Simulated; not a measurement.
# Timings for C4H13AlSi: r²SCAN, CCSD(T) and more

C4H13AlSi (SMILES CCC[SiH2][CH2][AlH2]) has 19 atoms, and is taken here as neutral and with spin multiplicity 1. A run at the CCSD(T)/def2-SVP level (157 basis functions) finished in 49 s, on 4 threads of an Arm Neoverse N1. Every run below took under a minute.

Neighbour distances include: Si–C 1.89 to 1.90 Å, Al–C 1.96 Å, C–C 1.53 to 1.54 Å, Si–H 1.50 Å. Single points, run with an electronic-structure code. Each one ran with 4 threads of an Arm Neoverse N1.
- MP2 (def2-TZVPP, 390 functions; 14 frozen orbitals): 17 s; energy −690.89106 hartree, correlation energy −0.92087 hartree
- CCSD(T) (def2-SVP, 157 functions; 14 frozen orbitals): 49 s; energy −690.47779 hartree, correlation energy −0.86474 hartree

No ratio is drawn from the two times, since the runs differ in settings.

Another geometry was used too. Neighbour distances include: Si–C 1.90 to 1.91 Å, Al–C 1.99 Å, C–C 1.52 Å, Si–H 1.47 Å. Single point, run with an electronic-structure code. Settings: def2-SVP (157 functions); no search from other starts. r²SCAN-D4 took 3.9 s on 4 threads of an Arm Neoverse N1. Result: energy −691.72813 hartree.

The CCSD(T)/def2-SVP run was launched with `dft run input.yaml --threads 4 --pin off --max-ram 7830MiB --events-out events.jsonl --progress --plain --runs-dir runs`.

Times are wall-clock times, each measured once on a host shared with other jobs, which makes it rough. The program was a development build of December 2026, and later builds may differ in speed. Unless noted, its times include a search for a lower state from other starts. The results hold for the settings shown, and need not be converged.
